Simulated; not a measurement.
# C6H15FSi at 11 levels of theory: results, times and hardware

C6H15FSi (SMILES CC[Si](F)(CC)CC) has 23 atoms, and is taken here as neutral and with spin multiplicity 1. A run at the CCSD(T)/def2-TZVPP level (469 basis functions) needed 61 s, on one NVIDIA H100 GPU and 5 threads of an AMD EPYC 7R13 (Zen 3). Every run below took under five minutes.

Neighbour distances: Si–F 1.62 Å, Si–C 1.87 Å, C–C 1.53 Å, C–H 1.09 to 1.10 Å. Single points, computed with an electronic-structure code. Hardware for each run: one NVIDIA H100 GPU and 5 threads of an AMD EPYC 7R13 (Zen 3).

| Method | Basis | Energy (hartree) | Correlation energy (hartree) | HOMO–LUMO gap (eV) | Dipole (D) | Wall time | Notes |
| --- | --- | --- | --- | --- | --- | --- | --- |
| BLYP-D4 | def2-TZVPP (469 functions) | −627.12531 | – | 6.53 | – | 12 s |  |
| revPBE-D4 | def2-TZVPP (469 functions) | −627.13050 | – | 6.67 | – | 15 s |  |
| B97M-V | def2-TZVPP (469 functions) | −627.15388 | – | 7.04 | – | 16 s |  |
| r²SCAN-D4 | def2-TZVPP (469 functions) | −627.04003 | – | 7.51 | 1.69 | 18 s | also forces |
| HSE06-D4 | def2-TZVPP (469 functions) | −626.72689 | – | 7.92 | – | 13 s |  |
| LC-ωPBE | def2-TZVPP (469 functions) | −626.96979 | – | 13.49 | – | 11 s |  |
| PBE0-D4 | def2-TZVPP (469 functions) | −626.75434 | – | 8.69 | – | 15 s |  |
| B2PLYP | def2-TZVPP (469 functions) | −626.84513 | – | – | – | 13 s | 12 frozen orbitals |
| MP2 | def2-QZVPP (919 functions) | −626.11870 | −1.53378 | – | – | 16 s | 12 frozen orbitals |
| RPA@PBE | def2-TZVPP (469 functions) | −626.86726 | −2.38993 | – | – | 14 s | 12 frozen orbitals |
| CCSD(T) | def2-TZVPP (469 functions) | −626.13127 | −1.57131 | – | – | 61 s | 12 frozen orbitals |

No ratio to BLYP-D4/def2-TZVPP is drawn for the higher levels, because of different settings or a GPU on a shared host. A busy host probably lengthened several of these runs.

The CCSD(T)/def2-TZVPP run was launched with `dft run in.yaml --threads 5 --pin off --events-out ev --progress --plain --max-ram 66560MiB --backend cuda --devices 0, --max-vram 37GiB`.

Times are wall-clock times, each measured once on a host shared with other jobs, which makes it rough. Other jobs may have used the GPU too. The program was a development build of December 2026, and later builds may differ in speed. Unless noted, its times include a search for a lower state from other starts. Results belong to these settings; their convergence is not shown here.
